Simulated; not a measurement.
# InAlSiH4: results and run times by method

InAlSiH4 has 7 atoms, and is taken here as neutral and with spin multiplicity 1. A run at the r²SCAN-D4/def2-SVP level (82 basis functions) took 1.4 s, on 1 thread of an Intel Xeon 6975P-C (Granite Rapids).

Neighbour distances: In–Si 2.80 Å, Al–Si 2.42 Å, Si–H 1.56 Å, Al–H 1.56 to 1.57 Å. No bond of normal length joins InAlSiH3 and H, which come within 2.00 Å. Single points, run with an electronic-structure code. Each run used 1 thread of an Intel Xeon 6975P-C (Granite Rapids).

| Method | Basis | Energy (hartree) | HOMO–LUMO gap (eV) | Wall time | Notes |
| --- | --- | --- | --- | --- | --- |
| r²SCAN-D4 | def2-SVP (82 functions) | −724.22795 | 1.35 | 1.4 s | no search from other starts; core potential |
| HF | STO-3G (49 functions) | −6209.62673 | – | 0.52 s |  |

No cost ratio is given, since the runs differ in settings.

The r²SCAN-D4/def2-SVP run was launched with `dft run input.yaml --threads 1 --pin off --max-ram 2610MiB --events-out events.jsonl --progress --plain --runs-dir runs`.

Each time is the wall time of a single run on a shared host, where other jobs can slow it. The times of the program are those of a development build of December 2026. Unless noted, its times include a search for a lower state from other starts. The results hold for the settings shown, and need not be converged.
